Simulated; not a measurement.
# How long does MP2 take for C8H15IN2?

C8H15IN2 (SMILES CCCCn1cc[n+](C)c1.[I-]) has 26 atoms, and is taken here as neutral and with spin multiplicity 1. A run at the MP2/def2-SVP level (241 basis functions) finished in 8.5 s, on 4 threads of an Arm Neoverse V2, building on an earlier run. Every run below took under a minute.

Neighbour distances: C–N 1.36 to 1.46 Å, C–C 1.37 to 1.53 Å, C–H 1.09 to 1.12 Å. No bond of normal length joins C8H15N2 and I, which come within 2.90 Å. Single points, run with an electronic-structure code. Settings: no search from other starts. Each run used 4 threads of an Arm Neoverse V2.

| Method | Basis | Energy (hartree) | Correlation energy (hartree) | HOMO–LUMO gap (eV) | Dipole (D) | Wall time | Notes |
| --- | --- | --- | --- | --- | --- | --- | --- |
| BLYP-D4 | def2-TZVP (450 functions) | −721.04846 | – | 2.73 | – | 11 s | core potential; started from an earlier run |
| PBE-D4 | def2-TZVP (450 functions) | −720.71147 | – | 2.81 | – | 10 s | core potential; started from an earlier run |
| r²SCAN-D4 | def2-TZVP (450 functions) | −721.12513 | – | 3.17 | 8.77 | 22 s | core potential; started from an earlier run; also forces |
| HF | STO-3G (92 functions) | −7266.11671 | – | 9.35 | – | 1.1 s |  |
| PBE0-D4 | def2-TZVP (450 functions) | −720.78099 | – | 4.57 | 8.94 | 34 s | core potential; started from an earlier run; also forces |
| r²SCAN0-D4 | def2-TZVP (450 functions) | −721.05448 | – | 4.80 | – | 29 s | core potential; started from an earlier run |
| MP2 | def2-SVP (241 functions) | −718.49040 | −1.57273 | – | – | 8.5 s | 14 frozen orbitals; core potential; started from an earlier run |

No ratio to PBE-D4/def2-TZVP is drawn for the higher levels, because of different settings or a start from an earlier run.

The MP2/def2-SVP run was launched with `dft run in.yaml --threads 4 --pin off --events-out ev --progress --plain --max-ram 6963MiB`.

Times are wall-clock times, each measured once on a shared host, where other jobs can slow it. The program was a development build of December 2026, and later builds may differ in speed. The results hold for the settings shown, and need not be converged.
